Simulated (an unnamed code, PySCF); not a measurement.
# How long does PBE0 take for C4H10Se?

C4H10Se (SMILES CCC[Se]C) has 15 atoms, and is taken here as neutral and with spin multiplicity 1. A TDDFT calculation at the PBE0/def2-SVPD level (201 basis functions) took 27 s in PySCF, on 1 thread of an Arm Neoverse V2.

Neighbour distances: C–Se 1.95 to 1.97 Å, C–C 1.52 Å, C–H 1.09 Å. Single points, run with the unnamed code. Hardware for each run: 4 threads of an Arm Neoverse V2.

| Method | Basis | Energy (hartree) | Notes |
| --- | --- | --- | --- |
| r²SCAN-D4 | def2-SVP (138 functions) | −2559.47897 | no search from other starts |
| HF | STO-3G (48 functions) | −2529.02065 |  |

Neighbour distances: C–Se 1.95 to 1.97 Å, C–C 1.52 Å, C–H 1.09 Å. TDDFT calculation with polarisability and fields on a grid, computed with PySCF 2.14.0 (with in-house routines). Settings: def2-SVPD (201 functions); density fitting. PBE0 (6 singlets and 2 triplets) took 27 s on 1 thread of an Arm Neoverse V2. Result: lowest singlet excitation 4.71 eV, HOMO–LUMO gap 6.17 eV.

The r²SCAN-D4/def2-SVP run was launched with `dft run input.yaml --threads 4 --pin off --max-ram 7830MiB --events-out events.jsonl --progress --plain --runs-dir runs`.

Times are wall-clock times, each measured once on a shared host, where other jobs can slow it. The unnamed code was a development build of December 2026. Results belong to these settings; their convergence is not shown here.
